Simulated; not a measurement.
# What r²SCAN and CCSD(T) cost for CHF3Ge

CHF3Ge (SMILES [F][Ge][CH](F)F) has 6 atoms, and is taken here as neutral and with spin multiplicity 1. A run at the CCSD(T)/def2-SVP level (93 basis functions) needed 8.7 s, on 1 thread of an Intel Xeon 6975P-C (Granite Rapids). Every run below took under ten seconds.

Neighbour distances: Ge–F 1.76 Å, Ge–C 2.07 Å, C–F 1.35 to 1.39 Å, C–H 1.11 Å. Single points, run with an electronic-structure code. Each run used 1 thread of an Intel Xeon 6975P-C (Granite Rapids).

| Method | Basis | Energy (hartree) | Correlation energy (hartree) | HOMO–LUMO gap (eV) | Dipole (D) | Wall time | Notes |
| --- | --- | --- | --- | --- | --- | --- | --- |
| PBE0 | def2-TZVPD (220 functions) | −2414.80113 | – | 4.31 | 3.21 | 7.5 s | also forces |
| MP2 | def2-TZVPP (186 functions) | −2413.41315 | −1.13513 | – | – | 4.5 s | 13 frozen orbitals |
| CCSD(T) | def2-SVP (93 functions) | −2412.51102 | −0.92626 | – | – | 8.7 s | 13 frozen orbitals |

No ratio to PBE0/def2-TZVPD is drawn for MP2/def2-TZVPP or CCSD(T)/def2-SVP, since the runs differ in settings.

Another geometry was used too. Neighbour distances: Ge–F 1.80 Å, Ge–C 2.10 Å, C–F 1.37 to 1.38 Å, C–H 1.10 Å. Single point, run with an electronic-structure code. Settings: def2-SVP (93 functions); no search from other starts. r²SCAN-D4 took 1.3 s on 1 thread of an Intel Xeon 6975P-C (Granite Rapids). Result: energy −2414.55437 hartree, HOMO–LUMO gap 2.51 eV.

The CCSD(T)/def2-SVP run was launched with `dft run input.yaml --threads 1 --pin off --max-ram 2610MiB --events-out events.jsonl --progress --plain --runs-dir runs`.

Times are wall-clock times, each measured once on a shared host, where other jobs can slow it. The times of the program are those of a development build of December 2026. Unless noted, its times include a search for a lower state from other starts. Results belong to these settings; their convergence is not shown here.
